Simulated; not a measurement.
# C4H7N3O: results and run times by method

C4H7N3O (SMILES COc1cn(N)cn1) has 15 atoms, and is taken here as neutral and with spin multiplicity 1. A run at the CCSD(T)/def2-SVP level (147 basis functions) needed 2.3 min, on 2 threads of an Arm Neoverse N1. Every run below took under five minutes.

Neighbour distances include: C–O 1.35 to 1.42 Å, N–N 1.39 Å, C–N 1.32 to 1.39 Å, C–C 1.38 Å. Single points, computed with an electronic-structure code. Each run used 2 threads of an Arm Neoverse N1.

| Method | Basis | Energy (hartree) | Correlation energy (hartree) | Wall time | Notes |
| --- | --- | --- | --- | --- | --- |
| MP2 | def2-TZVPP (346 functions) | −395.33766 | −1.49170 | 30 s | 8 frozen orbitals |
| CCSD(T) | def2-SVP (147 functions) | −394.69387 | −1.29794 | 2.3 min | 8 frozen orbitals |

No ratio is drawn from the two times, since the runs differ in settings.

Another geometry was used too. Neighbour distances include: C–O 1.35 to 1.41 Å, N–N 1.39 Å, C–N 1.31 to 1.38 Å, C–C 1.37 Å. Single point, run with an electronic-structure code. Settings: def2-SVP (147 functions); no search from other starts. r²SCAN-D4 took 6.0 s on 2 threads of an Arm Neoverse N1. Result: energy −395.55400 hartree, HOMO–LUMO gap 4.86 eV.

The CCSD(T)/def2-SVP run was launched with `dft run input.yaml --threads 2 --pin off --max-ram 5220MiB --events-out events.jsonl --progress --plain --runs-dir runs`.

Each time is the wall time of a single run on a shared host, where other jobs can slow it. The times of the program are those of a development build of December 2026. Unless noted, its times include a search for a lower state from other starts. The results hold for the settings shown, and need not be converged.
